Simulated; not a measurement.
# Timings for C3H10SeSi2: r²SCAN and PBE0

C3H10SeSi2 (SMILES C1C[Se][SiH2]C[SiH2]1) has 16 atoms, and is taken here as neutral and with spin multiplicity 3, which need not be its ground state. A run at the PBE0/def2-SVPD level (229 basis functions) took 23 s, on 4 threads of an Arm Neoverse V1. Every run below took under a minute.

Neighbour distances include: Si–Se 2.31 Å, C–Se 2.00 Å, Si–C 1.89 to 1.91 Å, C–C 1.53 Å. Single point, run with an electronic-structure code. Settings: def2-SVPD (229 functions); unrestricted. PBE0 took 23 s on 4 threads of an Arm Neoverse V1. Result: energy −3099.53170 hartree.

Another geometry was used too. Neighbour distances include: Si–Se 2.28 Å, C–Se 1.98 Å, Si–C 1.90 to 1.91 Å, C–C 1.52 Å. Single point, computed with an electronic-structure code. Settings: def2-SVP (160 functions); unrestricted; no search from other starts. r²SCAN-D4 took 6.0 s on 4 threads of an Arm Neoverse V1. Result: energy −3100.06029 hartree.

The PBE0/def2-SVPD run was launched with `dft run input.yaml --threads 4 --pin off --max-ram 7830MiB --events-out events.jsonl --progress --plain --runs-dir runs`.

Times are wall-clock times, each measured once on a shared host, where other jobs can slow it. The program was a development build of December 2026, and later builds may differ in speed. Unless noted, its times include a search for a lower state from other starts. Results belong to these settings; their convergence is not shown here.
